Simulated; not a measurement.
# How long does CCSD(T) take for CH2NSi?

CH2NSi has 5 atoms, and is taken here with a charge of +1 and with spin multiplicity 1. A run at the CCSD(T)/def2-TZVPP level (132 basis functions) needed 10 s, on 2 threads of an Arm Neoverse V1.

Neighbour distances: Si–N 1.61 Å, Si–C 1.79 Å, C–H 1.09 Å. Single points, computed with an electronic-structure code. Settings: def2-TZVPP (132 functions). Each run used 2 threads of an Arm Neoverse V1.

| Method | Energy (hartree) | Correlation energy (hartree) | HOMO–LUMO gap (eV) | Wall time | Notes |
| --- | --- | --- | --- | --- | --- |
| PBE-D4 | −382.83170 | – | – | 1.6 s |  |
| r²SCAN-D4 | −382.99870 | – | – | 3.0 s |  |
| B3LYP-D4 | −383.10482 | – | – | 1.5 s |  |
| PBE0-D4 | −382.83938 | – | 2.81 | 1.4 s |  |
| ωB97M-V | −383.02411 | – | – | 4.7 s |  |
| CCSD(T) | −382.44917 | −0.49871 | – | 10 s | 7 frozen orbitals |

On like hardware and at like settings, r²SCAN-D4 took about 1.9 times as long as PBE-D4, ωB97M-V about 3.0 times and CCSD(T) about 6.4 times. The T1 diagnostic reaches 0.090, so coupled cluster is less dependable here than usual.

The CCSD(T) run was launched with `dft run in.yaml --threads 2 --pin off --events-out ev --progress --plain --max-ram 4352MiB`.

Times are wall-clock times, each measured once on a host shared with other jobs, which makes it rough. The times of the program are those of a development build of December 2026. Unless noted, its times include a search for a lower state from other starts. Results belong to these settings; their convergence is not shown here.
